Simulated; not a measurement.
# Timings for AlCl2F2: r²SCAN and PBE0

AlCl2F2 has 5 atoms, and is taken here as neutral and with spin multiplicity 2. A geometry optimisation at the PBE0/6-31G* level (87 basis functions) finished in 2.9 min, on 2 threads of an Arm Neoverse V2.

Neighbour distances at the start: Al–Cl 2.11 Å, F–F 1.31 Å. No bond of normal length joins AlCl2 and F2, which come within 2.89 Å. Geometry optimisation, run with an electronic-structure code. Settings: 6-31G* (87 functions); unrestricted. PBE0 took 2.9 min on 2 threads of an Arm Neoverse V2. Result: energy −1361.99101 hartree, dipole 0.87 D.

Neighbour distances at the start: Al–Cl 2.11 Å, F–F 1.32 Å. No bond of normal length joins AlCl2 and F2, which come within 2.89 Å. Geometry optimisation, computed with an electronic-structure code. Settings: def2-SVP (82 functions); unrestricted. r²SCAN took 63 s on 4 threads of an Arm Neoverse V2. Result: energy −1361.92489 hartree, dipole 1.00 D.

The PBE0/6-31G* run was launched with `dft run input.yaml --threads 2 --pin off --max-ram 3072MiB --backend cpu --events-out ev --progress --plain --runs-dir out`.

Times are wall-clock times, each measured once on a shared host, where other jobs can slow it. The times of the program are those of a development build of December 2026. Unless noted, its times include a search for a lower state from other starts. Results belong to these settings; their convergence is not shown here.
